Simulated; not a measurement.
# Timings for SnPH6Cl: PBE and B3LYP

SnPH6Cl has 9 atoms, and is taken here as neutral and with spin multiplicity 1. A geometry optimisation at the B3LYP/def2-SVPD level (131 basis functions) took 47 s, on 4 threads of an Arm Neoverse V2. Every run below took under a minute.

Neighbour distances at the start: Sn–Cl 2.41 Å, Sn–H 1.71 Å, P–H 1.42 to 1.44 Å. No bond of normal length joins SnH3Cl and PH3, which come within 2.57 Å. Geometry optimisation, computed with an electronic-structure code. Settings: def2-SVPD (131 functions); core potential. B3LYP took 47 s on 4 threads of an Arm Neoverse V2. Result: energy −1019.32548 hartree, dipole 2.56 D.

Neighbour distances at the start: Sn–Cl 2.40 Å, Sn–H 1.72 Å, P–H 1.43 to 1.44 Å. No bond of normal length joins SnH3Cl and PH3, which come within 2.57 Å. Geometry optimisation, run with an electronic-structure code. Settings: def2-SVP (92 functions); core potential. PBE took 56 s on 2 threads of an Arm Neoverse N1. Result: energy −1018.82448 hartree, dipole 2.83 D.

The B3LYP/def2-SVPD run was launched with `dft run input.yaml --threads 4 --pin off --max-ram 5120MiB --backend cpu --events-out ev --progress --plain --runs-dir out`.

Each time is the wall time of a single run on a host shared with other jobs, which makes it rough. The times of the program are those of a development build of December 2026. Unless noted, its times include a search for a lower state from other starts. Results belong to these settings; their convergence is not shown here.
